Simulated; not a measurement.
# How long does r²SCAN take for CH3Si3?

CH3Si3 (SMILES [Si]=C=[Si-][SiH3]) has 7 atoms, and is taken here with a charge of −1 and with spin multiplicity 1. A run at the r²SCAN-D4/def2-SVPD level (116 basis functions) needed 3.6 s, on 2 threads of an Arm Neoverse N1. Every run below took under ten seconds.

Neighbour distances: Si–Si 2.24 Å, Si–C 1.72 to 1.78 Å, Si–H 1.52 to 1.53 Å. Single points, run with an electronic-structure code. Each run used 2 threads of an Arm Neoverse N1.

| Method | Basis | Energy (hartree) | HOMO–LUMO gap (eV) | Wall time | Notes |
| --- | --- | --- | --- | --- | --- |
| r²SCAN-D4 | def2-SVPD (116 functions) | −907.90777 | 1.16 | 3.6 s | no search from other starts |
| HF | STO-3G (35 functions) | −895.57543 | – | 0.26 s |  |

No ratio is drawn from the two times, since the runs differ in settings.

The r²SCAN-D4/def2-SVPD run was launched with `dft run input.yaml --threads 2 --pin off --max-ram 4350MiB --events-out events.jsonl --progress --plain --runs-dir runs`.

Times are wall-clock times, each measured once on a host shared with other jobs, which makes it rough. The times of the program are those of a development build of December 2026. Unless noted, its times include a search for a lower state from other starts. The results hold for the settings shown, and need not be converged.
